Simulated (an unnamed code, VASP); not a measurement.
GaF at 7 levels of theory: results, times and hardware

The system is a crystal of composition GaF. A run at the B3LYP level (2 atoms, 4×4×4 k mesh) needed 30 s in the unnamed code, on 2 threads of an Arm Neoverse V2.

Cell: 2 atoms, space group Pm-3m, edges of 3.166 Å, angles of 90°, 15.87 Å³ per atom. Single points with forces and stress, computed with the unnamed code. Settings: no spin polarisation.

Method   Basis        k mesh  Gap (eV)  Pressure (GPa)  Wall time  Hardware                                            Notes
PBE      PAW, 420 eV  8×8×8   0.34      0.0             1.4 s      2 threads, Arm Neoverse V2                          also bands on a path and band characters
r²SCAN   PAW, 500 eV  5×5×5   2.53      −2.1            0.73 s     2 threads, Arm Neoverse V2
HF       PAW, 420 eV  4×4×4   5.41      7.9             20 s       1 × NVIDIA H100 + 2 threads, AMD EPYC 7R13 (Zen 3)  also bands on a path
B3LYP    PAW, 420 eV  4×4×4   1.65      2.8             30 s       2 threads, Arm Neoverse V2                          also bands on a path
PBE0     PAW, 420 eV  4×4×4   1.41      0.1             10 s       1 × NVIDIA H100 + 2 threads, AMD EPYC 7R13 (Zen 3)  also bands on a path
PBEsol0  PAW, 420 eV  4×4×4   1.34      −2.5            27 s       1 × NVIDIA H100 + 2 threads, AMD EPYC 7R13 (Zen 3)  also bands on a path

No ratio to PBE is drawn for the higher levels, since the runs differ in hardware or settings.

The starting cell is the same as above. Relaxations of cell and atoms, run with VASP 6.6.1. Settings: plane waves to 600 eV with PAW (F, Ga_d); no spin polarisation.

Method  k mesh  Relaxed volume (Å³/atom)  Gap (eV)  Hardware                                                 Notes
PBE-D4  8×8×8   15.15                     none      1 MPI rank, Intel Xeon Platinum 8259CL (Cascade Lake)
HF      4×4×4   18.68                     6.97      1 MPI rank, Intel Xeon Platinum 8488C (Sapphire Rapids)
B3LYP   4×4×4   16.74                     2.07      1 MPI rank, Intel Xeon 6975P-C (Granite Rapids)          PRECFOCK = Fast

The B3LYP (unnamed code) run was launched with:
    dft run input.yaml --threads 2 --pin off --max-ram 5632MiB --backend cpu --events-out ev --progress --plain --runs-dir out

Times are wall-clock times, each measured once on a shared host, where other jobs can slow it. Other jobs may have used the GPU too. The unnamed code was a development build of December 2026, and later builds may differ in speed. Gaps are read on the k mesh, which can miss the band edges. The results hold for the settings shown, and need not be converged.
